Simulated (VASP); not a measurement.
# Ga at 4 levels of theory: results, times and hardware

The system is a crystal of composition Ga. A run at the HSE06 level (2 atoms, 8×8×4 k mesh) needed 75 min in VASP, with 1 MPI rank on an AMD EPYC (Zen 5).

Starting cell: 2 atoms, space group P6_3/mmc, edges of 3.099, 3.099 and 5.030 Å, angles of 90°, 90° and 120°, 20.92 Å³ per atom. Relaxations of cell and atoms, run with VASP 6.6.1. Settings: a 6×6×4 k mesh; no spin polarisation. Hardware for each run: 1 MPI rank on an Intel Xeon Platinum 8259CL (Cascade Lake).

| Method | Basis | Relaxed volume (Å³/atom) | Gap (eV) | Wall time |
| --- | --- | --- | --- | --- |
| PBE | PAW (Ga_d), 600 eV | 18.86 | none | 98 s |
| PBEsol | PAW (Ga_d), 500 eV | 17.77 | none | 2.1 min |
| r²SCAN | PAW (Ga_d), 600 eV | 17.83 | none | 14 min |

No ratio to PBE is drawn for r²SCAN, since the runs differ in settings. The cell relaxes to 17.83 Å³ per atom with r²SCAN, against 18.86 with PBE. The time of r²SCAN includes a first step with PBE, which took 27 s.

Another cell: 2 atoms, space group P6_3/mmc, edges of 2.998, 2.998 and 4.898 Å, angles of 90°, 90° and 120°, 19.06 Å³ per atom. Single points with forces and stress, run with VASP 6.6.1. Settings: an 8×8×4 k mesh; no spin polarisation.

| Method | Basis | Gap (eV) | Pressure (GPa) | Wall time | Hardware | Notes |
| --- | --- | --- | --- | --- | --- | --- |
| PBE | PAW (Ga_d), 500 eV | none | −0.1 | 9.3 s | 1 MPI rank, Intel Xeon | also fields on a grid |
| HSE06 | PAW (Ga_d), 400 eV | none | −1.8 | 75 min | 1 MPI rank, AMD EPYC (Zen 5) |  |

No cost ratio is given, since the runs differ in hardware and settings. The time of HSE06 includes a first step with PBE, which took 6.5 s.

Each step of the HSE06 run was launched with `mpirun -np 1 vasp_std > vasp.out`.

Times are wall-clock times, each measured once on a shared host, where other jobs can slow it. Results belong to these settings; their convergence is not shown here.
